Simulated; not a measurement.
# Ru4: results and run times by method

Ru4 has 4 atoms, and is taken here as neutral and with spin multiplicity 1. A run at the MP2/def2-TZVP level (160 basis functions) finished in 24 s, on 4 threads of an Arm Neoverse V2, building on an earlier run. Every run below took under a minute.

Neighbour distances: Ru–Ru 2.19 to 2.51 Å. Single points, computed with an electronic-structure code. Settings: def2-TZVP (160 functions); no search from other starts; core potential; started from an earlier run. Each run used 4 threads of an Arm Neoverse V2.

| Method | Energy (hartree) | Correlation energy (hartree) | HOMO–LUMO gap (eV) | Wall time | Notes |
| --- | --- | --- | --- | --- | --- |
| BLYP-D4 | −379.47243 | – | – | 9.0 s |  |
| PBE-D4 | −379.66673 | – | – | 10 s |  |
| r²SCAN-D4 | −379.64546 | – | – | 17 s |  |
| CAM-B3LYP-D4 | −379.18863 | – | 4.17 | 13 s |  |
| HSE06-D4 | −379.38663 | – | 1.20 | 3.8 s |  |
| PBE0-D4 | −379.38503 | – | 1.98 | 6.5 s | also forces |
| B2PLYP | −379.06564 | – | – | 10 s | no frozen orbitals |
| MP2 | −378.17724 | −2.18424 | – | 24 s | no frozen orbitals |

No ratio to PBE-D4 is drawn for the higher levels, because of different settings or a start from an earlier run.

The MP2 run was launched with `dft run in.yaml --threads 4 --pin off --events-out ev --progress --plain --max-ram 3916MiB`.

Each time is the wall time of a single run on a host shared with other jobs, which makes it rough. The times of the program are those of a development build of December 2026. The results hold for the settings shown, and need not be converged.
